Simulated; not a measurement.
# The cost of calculations on WH2O2Cl3F

WH2O2Cl3F (SMILES [OH][W]([OH])([F])([Cl])([Cl])[Cl]) has 9 atoms, and is taken here as neutral and with spin multiplicity 3, which need not be its ground state. A run at the CCSD(T)/def2-SVP level (138 basis functions) took 10 min, on 2 threads of an Arm Neoverse N1.

Neighbour distances: W–Cl 2.28 to 2.60 Å, W–F 1.88 Å, W–O 1.84 Å, O–H 0.96 Å. Single points, run with an electronic-structure code. Settings: unrestricted; core potential. Each run used 2 threads of an Arm Neoverse N1.
- MP2 (def2-TZVPP, 303 functions; 18 frozen orbitals): 3.7 min; energy −1697.30382 hartree, correlation energy −1.76807 hartree
- CCSD(T) (def2-SVP, 138 functions; 18 frozen orbitals): 10 min; energy −1696.06788 hartree, correlation energy −1.35491 hartree

No ratio is drawn from the two times, since the runs differ in settings.

Another geometry was used too. Neighbour distances: W–Cl 2.30 to 2.35 Å, W–F 1.86 Å, W–O 1.84 Å, O–H 0.96 Å. Single point, run with an electronic-structure code. Settings: def2-SVPD (201 functions); unrestricted; core potential. PBE0 took 99 s on 2 threads of an Arm Neoverse N1. Result: energy −1698.02193 hartree.

The CCSD(T)/def2-SVP run was launched with `dft run input.yaml --threads 2 --pin off --max-ram 6090MiB --events-out events.jsonl --progress --plain --runs-dir runs`.

Times are wall-clock times, each measured once on a host shared with other jobs, which makes it rough. The program was a development build of December 2026, and later builds may differ in speed. Unless noted, its times include a search for a lower state from other starts. Results belong to these settings; their convergence is not shown here.
